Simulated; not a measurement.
What PBEsol and HSE06 cost for Li32SO15

The system is a periodic cell of composition Li32SO15. A run at the HSE06 level (96 atoms, 1×1×1 k mesh) finished in 2.3 min, on 7 threads of an Arm Neoverse V2.

Cell: 96 atoms, space group Cmmm, edges of 9.309 Å, angles of 90°, 8.40 Å³ per atom. Single point with forces, populations and analysis of states, run with an electronic-structure code. Settings: plane waves to 420 eV with PAW; a 1×1×1 k mesh; no spin polarisation. HSE06 took 2.3 min on 7 threads of an Arm Neoverse V2. Result: gap 5.59 eV, largest force 0.036 eV/Å.

Starting cell: 96 atoms, space group P1, edges of 9.289 Å, angles of 90°, 8.35 Å³ per atom. Relaxation of the atoms and part of the cell, computed with an electronic-structure code. Further output: populations. Settings: plane waves to 420 eV with PAW; a 1×1×1 shifted k mesh; no spin polarisation; symmetry off. PBEsol took 58 s on 7 threads of an Arm Neoverse V2. Result: relaxed volume 8.40 Å³/atom, gap 4.69 eV.

The HSE06 run was launched with:
    dft run in.yaml --threads 7 --pin off --max-ram 13300MiB --runs-dir r --events-out ev --progress --plain

Each time is the wall time of a single run on a shared host, where other jobs can slow it. The times of the program are those of a development build of December 2026. Gaps are read on the k mesh, which can miss the band edges. Results belong to these settings; their convergence is not shown here.
